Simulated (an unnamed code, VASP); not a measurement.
# Timings for Ga2SbN: PBE and r²SCAN

The system is a crystal of composition Ga2SbN. A run at the r²SCAN level (8 atoms, 8×4×4 k mesh) took 21 min in VASP, with 1 MPI rank on an AMD EPYC (Zen 5).

Cell: 8 atoms, space group Pmc2_1, edges of 3.541, 6.787 and 6.215 Å, angles of 90°, 18.67 Å³ per atom. Single points with forces and stress, computed with VASP 6.6.1. Settings: an 8×4×4 k mesh; no spin polarisation.

| Method | Basis | Gap (eV) | Pressure (GPa) | Largest force (eV/Å) | Wall time | Hardware | Notes |
| --- | --- | --- | --- | --- | --- | --- | --- |
| PBE | PAW (Ga_d, N, Sb), 600 eV | none | 3.1 | 0.165 | 4.7 min | 1 MPI rank, Intel Xeon |  |
| r²SCAN | PAW (Ga_d, N, Sb), 660 eV | none | 0.2 | 0.257 | 21 min | 1 MPI rank, AMD EPYC (Zen 5) | also fields on a grid |

No ratio is drawn from the two times, since the runs differ in hardware and settings. The time of r²SCAN includes a first step with PBE, which took 6.0 min.

Starting cell: 8 atoms, space group Pmc2_1, edges of 3.580, 6.904 and 6.261 Å, angles of 90°, 19.34 Å³ per atom. Relaxation of cell and atoms, computed with the unnamed code. Further output: fields on a grid. Settings: plane waves to 500 eV with PAW; a 6×4×4 k mesh; no spin polarisation; r²SCAN. Result: relaxed volume 18.67 Å³/atom, no gap.

Each step of the r²SCAN (VASP) run was launched with `mpirun -np 1 vasp_std > vasp.out`.

Each time is the wall time of a single run on a host shared with other jobs, which makes it rough. Results belong to these settings; their convergence is not shown here.
